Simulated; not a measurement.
The cost of calculations on C2H4ClNOSi

C2H4ClNOSi (SMILES C[Si](O)(Cl)C#N) has 10 atoms, and is taken here as neutral and with spin multiplicity 1. A run at the CCSD(T)/def2-TZVPP level (264 basis functions) needed 3.7 min, on 4 threads of an Arm Neoverse V2. Every run below took under five minutes.

Neighbour distances include: Si–Cl 2.04 Å, Si–O 1.62 Å, Si–C 1.83 to 1.86 Å, C–N 1.15 Å. Single points, run with an electronic-structure code. Each run used 4 threads of an Arm Neoverse V2.

Method     Basis                       Energy (hartree)  Correlation energy (hartree)  HOMO–LUMO gap (eV)  Dipole (D)  Wall time  Notes
PBE-D4     def2-TZVPP (264 functions)  −957.94280        –                             6.35                3.01        2.8 s      also forces
r²SCAN-D4  def2-TZVPP (264 functions)  −958.35442        –                             6.95                3.03        5.5 s      also forces
B3LYP-D4   def2-TZVPP (264 functions)  −958.57173        –                             8.28                3.00        6.0 s      also forces
PBE0-D4    def2-TZVPP (264 functions)  −958.01345        –                             8.77                –           3.6 s
ωB97X-V    def2-TZVPP (264 functions)  −958.34071        –                             13.41               –           8.5 s
B2PLYP     def2-TZVPP (264 functions)  −958.11999        –                             –                   –           6.5 s      14 frozen orbitals
MP2        def2-QZVPP (488 functions)  −957.22026        −1.13282                      –                   –           24 s       14 frozen orbitals
CCSD(T)    def2-TZVPP (264 functions)  −957.18983        −1.13332                      –                   –           3.7 min    14 frozen orbitals

With matching settings and hardware, r²SCAN-D4/def2-TZVPP took about 2.0 times as long as PBE-D4/def2-TZVPP, and B3LYP-D4/def2-TZVPP about 2.2 times. No ratio to PBE-D4/def2-TZVPP is drawn for the other higher levels, since the runs differ in settings.

The CCSD(T)/def2-TZVPP run was launched with:
    dft run in.yaml --threads 4 --pin off --events-out ev --progress --plain --max-ram 10444MiB

Times are wall-clock times, each measured once on a host shared with other jobs, which makes it rough. The program was a development build of December 2026, and later builds may differ in speed. Unless noted, its times include a search for a lower state from other starts. Results belong to these settings; their convergence is not shown here.
